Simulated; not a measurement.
# What PBE and CCSD(T) cost for Si2H7S

Si2H7S has 10 atoms, and is taken here with a charge of +1 and with spin multiplicity 1. A run at the CCSD(T)/def2-TZVPP level (224 basis functions) took 72 s, on 2 threads of an Arm Neoverse V2.

Neighbour distances: Si–S 2.26 Å, Si–Si 2.42 Å, S–H 1.36 to 1.38 Å, Si–H 1.48 to 1.52 Å. Single points, computed with an electronic-structure code. Settings: def2-TZVPP (224 functions). Each run used 2 threads of an Arm Neoverse V2.

| Method | Energy (hartree) | Correlation energy (hartree) | HOMO–LUMO gap (eV) | Wall time | Notes |
| --- | --- | --- | --- | --- | --- |
| PBE-D4 | −980.55355 | – | – | 2.9 s |  |
| r²SCAN-D4 | −980.93861 | – | – | 6.0 s |  |
| B3LYP-D4 | −981.09897 | – | – | 3.6 s |  |
| PBE0-D4 | −980.63961 | – | 4.42 | 3.8 s |  |
| ωB97M-V | −980.92508 | – | – | 13 s |  |
| CCSD(T) | −979.64020 | −0.53583 | – | 72 s | 15 frozen orbitals |

At the same numerical settings on the same kind of machine, r²SCAN-D4 took about 2.1 times as long as PBE-D4, ωB97M-V about 4.3 times and CCSD(T) about 25 times.

The CCSD(T) run was launched with `dft run in.yaml --threads 2 --pin off --events-out ev --progress --plain --max-ram 4352MiB`.

Each time is the wall time of a single run on a shared host, where other jobs can slow it. The times of the program are those of a development build of December 2026. Unless noted, its times include a search for a lower state from other starts. The results hold for the settings shown, and need not be converged.
